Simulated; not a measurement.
# Si48C48N at 5 levels of theory: results, times and hardware

The system is a supercell of composition Si48C48N with a charge of +1 per cell. A run at the HSE06 level (97 atoms, 1×1×1 shifted k mesh) took 58 s, on one NVIDIA H100 GPU and 2 threads of an AMD EPYC 7R13 (Zen 3). Every run below took under a minute.

Cell: 97 atoms, edges of 9.234, 10.663 and 10.076 Å, angles of 90°, 10.23 Å³ per atom. Single points with forces, populations and analysis of states, computed with an electronic-structure code. Settings: a 1×1×1 shifted k mesh; no spin polarisation; symmetry off.

| Method | Basis | Gap (eV) | Largest force (eV/Å) | Wall time | Hardware | Notes |
| --- | --- | --- | --- | --- | --- | --- |
| LDA | PAW, 420 eV | 0.60 | 0.288 | 16 s | 1 × NVIDIA H100 + 4 threads, AMD EPYC 7R13 (Zen 3) |  |
| PBE | PAW, 420 eV | 0.66 | 0.094 | 11 s | 1 × NVIDIA H100 + 4 threads, AMD EPYC 7R13 (Zen 3) |  |
| r²SCAN | PAW, 500 eV | 0.90 | 0.264 | 24 s | 1 × NVIDIA H100 + 2 threads, AMD EPYC 7R13 (Zen 3) | also fields on a grid |
| HSE06 | PAW, 420 eV | 1.80 | 0.625 | 58 s | 1 × NVIDIA H100 + 2 threads, AMD EPYC 7R13 (Zen 3) |  |
| PBE0 | PAW, 420 eV | 2.55 | 0.657 | 43 s | 1 × NVIDIA H100 + 4 threads, AMD EPYC 7R13 (Zen 3) |  |

No ratio to PBE is drawn for r²SCAN, HSE06 or PBE0, because of different hardware or settings or a GPU on a shared host. The gap is 1.14 eV wider with HSE06 than with PBE.

The HSE06 run was launched with `dft run in.yaml --threads 2 --pin off --max-ram 30400MiB --runs-dir r --events-out ev --progress --plain --backend cuda --devices 0, --max-vram 18GiB`.

Times are wall-clock times, each measured once on a shared host, where other jobs can slow it. Other jobs may have used the GPU too. The times of the program are those of a development build of December 2026. Gaps lie between the cell's highest filled and lowest empty level on the k mesh. The results hold for the settings shown, and need not be converged.
